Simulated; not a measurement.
# Timings for SiH3O2: r²SCAN, CCSD(T) and more

SiH3O2 (SMILES O[Si][OH2+]) has 6 atoms, and is taken here with a charge of +1 and with spin multiplicity 1. A run at the CCSD(T)/def2-TZVPP level (146 basis functions) finished in 47 s, on 1 thread of an AMD EPYC (Zen 3). Every run below took under a minute.

Neighbour distances: Si–O 1.58 to 1.90 Å, O–H 0.96 to 0.98 Å. Single points, run with an electronic-structure code. Each run used 1 thread of an AMD EPYC (Zen 3).

| Method | Basis | Energy (hartree) | HOMO–LUMO gap (eV) | Wall time | Notes |
| --- | --- | --- | --- | --- | --- |
| r²SCAN-D4 | def2-SVP (61 functions) | −441.19434 | 4.81 | 2.4 s | no search from other starts |
| HF | STO-3G (22 functions) | −434.89200 | – | 0.27 s |  |

No cost ratio is given, since the runs differ in settings.

Another geometry was used too. Neighbour distances: Si–O 1.63 to 1.94 Å, O–H 0.97 to 0.98 Å. Single point, run with an electronic-structure code. Settings: def2-TZVPP (146 functions). CCSD(T) (7 frozen orbitals) took 47 s on 1 thread of an AMD EPYC (Zen 3). Result: energy −440.89921 hartree, correlation energy −0.61622 hartree.

The CCSD(T)/def2-TZVPP run was launched with `dft run input.yaml --threads 1 --pin off --max-ram 2610MiB --events-out events.jsonl --progress --plain --runs-dir runs`.

Times are wall-clock times, each measured once on a shared host, where other jobs can slow it. The times of the program are those of a development build of December 2026. Unless noted, its times include a search for a lower state from other starts. The results hold for the settings shown, and need not be converged.
